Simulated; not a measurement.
# The cost of calculations on TiSiH3OClF2

TiSiH3OClF2 has 9 atoms, and is taken here as neutral and with spin multiplicity 1. A geometry optimisation at the B3LYP-D4/def2-SVP level (124 basis functions) took 52 s, on 4 threads of an Arm Neoverse V1.

Neighbour distances at the start include: Ti–Cl 2.37 Å, Ti–Si 3.20 Å, Ti–F 1.83 Å, Ti–O 1.92 Å. Geometry optimisation, computed with an electronic-structure code. Settings: def2-SVP (124 functions). B3LYP-D4 took 52 s on 4 threads of an Arm Neoverse V1. Result: energy −1875.68977 hartree, dipole 2.59 D.

Neighbour distances at the start include: Ti–Cl 2.37 Å, Ti–Si 3.19 Å, Ti–F 1.83 Å, Ti–O 1.92 Å. Geometry optimisation, computed with an electronic-structure code. Settings: def2-SVP (124 functions). PBE took 68 s on 2 threads of an Arm Neoverse V1. Result: energy −1874.81099 hartree, dipole 2.50 D.

The B3LYP-D4 run was launched with `dft run input.yaml --threads 4 --pin off --max-ram 5120MiB --backend cpu --events-out ev --progress --plain --runs-dir out`.

Each time is the wall time of a single run on a host shared with other jobs, which makes it rough. The times of the program are those of a development build of December 2026. Unless noted, its times include a search for a lower state from other starts. Results belong to these settings; their convergence is not shown here.
